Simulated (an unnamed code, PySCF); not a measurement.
# C8H20O4Si at 12 levels of theory: results, times and hardware

C8H20O4Si has 33 atoms, and is taken here as neutral and with spin multiplicity 1. A run at the CCSD(T)/def2-SVP level (269 basis functions) needed 12 s in the unnamed code, on one NVIDIA H100 GPU and 4 threads of an AMD EPYC 7R13 (Zen 3).

Neighbour distances: Si–O 1.64 to 1.65 Å, C–O 1.41 Å, C–C 1.51 Å, C–H 1.10 to 1.11 Å. Single points, computed with the unnamed code. Each one ran with one NVIDIA H100 GPU and 4 threads of an AMD EPYC 7R13 (Zen 3).

| Method | Basis | Energy (hartree) | Dipole (D) | Wall time | Notes |
| --- | --- | --- | --- | --- | --- |
| LDA | def2-TZVPP | −901.43763 | 0.16 | 5.1 s | also forces |
| PBE-D4 | def2-TZVPP | −906.83578 | 0.13 | 5.5 s | also forces |
| B97M-V | def2-TZVPP | −907.57977 | 0.14 | 11 s | also forces |
| r²SCAN-D4 | def2-TZVPP | −907.37178 | 0.15 | 7.7 s | also forces |
| B3LYP-D4 | def2-TZVPP | −907.81670 | 0.13 | 8.0 s | also forces |
| PBE0-D4 | def2-TZVPP | −906.92040 | 0.14 | 6.6 s | also forces |
| ωB97M-V | def2-TZVPP | −907.45181 | 0.14 | 8.5 s | also forces |
| PBE-QIDH | def2-TZVPP | −906.73661 | – | 6.9 s |  |
| MP2 | def2-TZVPP | −905.88564 | – | 5.8 s |  |
| CCSD(T) | def2-SVP (269 functions) | −904.75673 | – | 12 s |  |

No ratio to PBE-D4/def2-TZVPP is drawn for the higher levels, because of different settings or a GPU on a shared host.

Another geometry was used too. Neighbour distances: Si–O 1.64 Å, C–O 1.41 Å, C–C 1.51 Å, C–H 1.10 to 1.11 Å. NMR calculations, run with PySCF 2.14.0 (with in-house routines). Settings: pcSseg-1 (328 functions); density fitting. Hardware for each run: 2 threads of an Intel Xeon Platinum 8488C (Sapphire Rapids).

| Method | Mean C shielding (ppm) | Mean H shielding (ppm) | HOMO–LUMO gap (eV) | Notes |
| --- | --- | --- | --- | --- |
| KT2 | 141.9 | 28.88 | 6.70 |  |
| PBE0 | 144.2 | 29.03 | 9.25 | also field gradients and fields on a grid |

Each time is the wall time of a single run on a host shared with other jobs, which makes it rough. Other jobs may have used the GPU too. The times of the unnamed code are those of a development build of December 2026. Unless noted, its times include a search for a lower state from other starts. The results hold for the settings shown, and need not be converged.
